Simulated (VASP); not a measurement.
# Zr3Cu: results and run times by method

The system is a crystal of composition Zr3Cu. A run at the r²SCAN level (4 atoms, 6×6×6 k mesh) took 3.4 min in VASP, with 1 MPI rank on an Intel Xeon. Every run below took under five minutes.

Starting cell: 4 atoms, space group Fm-3m, edges of 4.747 Å, angles of 60°, 18.90 Å³ per atom. Relaxation of cell and atoms, run with VASP 6.6.1. Settings: plane waves to 600 eV with PAW (Cu, Zr_sv); a 7×7×7 k mesh; no spin polarisation. PBEsol took 3.4 min with 1 MPI rank on an Intel Xeon. Result: relaxed volume 18.98 Å³/atom, no gap.

Another cell: 4 atoms, space group Fm-3m, edges of 4.804 Å, angles of 60°, 19.60 Å³ per atom. Single point, run with VASP 6.6.1. Settings: plane waves to 660 eV with PAW (Cu, Zr_sv); a 6×6×6 k mesh; no spin polarisation. r²SCAN took 3.4 min with 1 MPI rank on an Intel Xeon. Result: no gap, pressure 0.1 GPa.

The time of r²SCAN includes a first step with PBE, which took 68 s.

Each step of the r²SCAN run was launched with `mpirun -np 1 vasp_std > vasp.out`.

Each time is the wall time of a single run on a shared host, where other jobs can slow it. Results belong to these settings; their convergence is not shown here.
